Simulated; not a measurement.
# B2NOF at 2 levels of theory: results, times and hardware

B2NOF (SMILES O=BN=BF) has 5 atoms, and is taken here as neutral and with spin multiplicity 3, which need not be its ground state. A run at the PBE0/def2-TZVPD level (191 basis functions) finished in 41 s, on 1 thread of an Intel Xeon 6975P-C (Granite Rapids).

Neighbour distances: B–F 1.28 Å, B–O 1.21 Å, B–N 1.26 to 1.37 Å. Single point, run with an electronic-structure code. Settings: def2-TZVPD (191 functions); unrestricted. PBE0 took 41 s on 1 thread of an Intel Xeon 6975P-C (Granite Rapids). Result: energy −279.23584 hartree.

Another geometry was used too. Neighbour distances: B–F 1.28 Å, B–O 1.19 Å, B–N 1.26 to 1.37 Å. Single point, run with an electronic-structure code. Settings: def2-SVP (70 functions); unrestricted; no search from other starts. r²SCAN-D4 took 9.0 s on 1 thread of an Intel Xeon 6975P-C (Granite Rapids). Result: energy −279.07741 hartree.

The PBE0/def2-TZVPD run was launched with `dft run input.yaml --threads 1 --pin off --max-ram 2610MiB --events-out events.jsonl --progress --plain --runs-dir runs`.

Times are wall-clock times, each measured once on a host shared with other jobs, which makes it rough. The times of the program are those of a development build of December 2026. Unless noted, its times include a search for a lower state from other starts. The results hold for the settings shown, and need not be converged.
